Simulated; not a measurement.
# Timings for Li6: PBE, CCSD(T) and more

Li6 has 6 atoms, and is taken here as neutral and with spin multiplicity 1. A run at the CCSD(T)/def2-TZVPD level (102 basis functions) needed 2.2 s, on 4 threads of an Intel Xeon Platinum 8581C (Emerald Rapids), building on an earlier run.

Neighbour distances: Li–Li 2.67 to 2.89 Å. Single points, run with an electronic-structure code. Settings: no search from other starts; started from an earlier run. Each one ran with 4 threads of an Intel Xeon Platinum 8581C (Emerald Rapids).

| Method | Basis | Energy (hartree) | Correlation energy (hartree) | HOMO–LUMO gap (eV) | Wall time | Notes |
| --- | --- | --- | --- | --- | --- | --- |
| LDA | def2-TZVP (84 functions) | −44.26496 | – | 0.64 | 0.25 s |  |
| PBE | def2-TZVP (84 functions) | −44.95084 | – | 0.67 | 0.40 s |  |
| r²SCAN | def2-TZVP (84 functions) | −45.04763 | – | 0.78 | 0.75 s |  |
| HF | def2-TZVP (84 functions) | −44.65421 | – | 4.52 | 0.15 s |  |
| r²SCAN0 | def2-TZVP (84 functions) | −45.04513 | – | 1.71 | 0.75 s |  |
| ωB97M-V | def2-TZVP (84 functions) | −45.01338 | – | 4.12 | 1.5 s |  |
| ωB97X-V | def2-TZVP (84 functions) | −45.04524 | – | 4.54 | 1.6 s |  |
| MP2 | def2-TZVP (84 functions) | −44.90572 | −0.25152 | – | 0.25 s | no frozen orbitals |
| RPA@PBE | def2-TZVP (84 functions) | −45.19411 | −0.55503 | – | 0.75 s | no frozen orbitals |
| CCSD(T) | def2-TZVPD (102 functions) | −44.96375 | −0.30907 | – | 2.2 s | no frozen orbitals |

No ratio to PBE/def2-TZVP is drawn for the higher levels, because of different settings or a start from an earlier run.

The CCSD(T)/def2-TZVPD run was launched with `dft run in.yaml --threads 4 --pin off --events-out ev --progress --plain --max-ram 3916MiB`.

Each time is the wall time of a single run on a host shared with other jobs, which makes it rough. The program was a development build of December 2026, and later builds may differ in speed. The results hold for the settings shown, and need not be converged.
